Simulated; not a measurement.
# Timings for Si3H3Cl: r²SCAN, CCSD(T) and more

Si3H3Cl (SMILES Cl[SiH]1[SiH][SiH+]1) has 7 atoms, and is taken here with a charge of +1 and with spin multiplicity 2. A run at the CCSD(T)/def2-SVP level (87 basis functions) took 8.1 s, on 2 threads of an AMD EPYC 7R43 (Zen 3). Every run below took under ten seconds.

Neighbour distances: Si–Cl 2.02 Å, Si–Si 2.23 to 2.35 Å, Si–H 1.49 Å. Single points, run with an electronic-structure code. Settings: unrestricted. Hardware for each run: 2 threads of an AMD EPYC 7R43 (Zen 3).
- MP2 (def2-TZVPP, 210 functions; 20 frozen orbitals): 7.8 s; energy −1328.27336 hartree, correlation energy −0.49024 hartree
- CCSD(T) (def2-SVP, 87 functions; 20 frozen orbitals): 8.1 s; energy −1327.76015 hartree, correlation energy −0.44724 hartree

No ratio is drawn from the two times, since the runs differ in settings.

Another geometry was used too. Neighbour distances: Si–Cl 2.03 Å, Si–Si 2.30 to 2.54 Å, Si–H 1.47 to 1.51 Å. Single point, computed with an electronic-structure code. Settings: def2-SVP (87 functions); unrestricted; no search from other starts. r²SCAN-D4 took 3.3 s on 2 threads of an AMD EPYC 7R43 (Zen 3). Result: energy −1329.61583 hartree.

The CCSD(T)/def2-SVP run was launched with `dft run input.yaml --threads 2 --pin off --max-ram 4350MiB --events-out events.jsonl --progress --plain --runs-dir runs`.

Each time is the wall time of a single run on a shared host, where other jobs can slow it. The times of the program are those of a development build of December 2026. Unless noted, its times include a search for a lower state from other starts. Results belong to these settings; their convergence is not shown here.
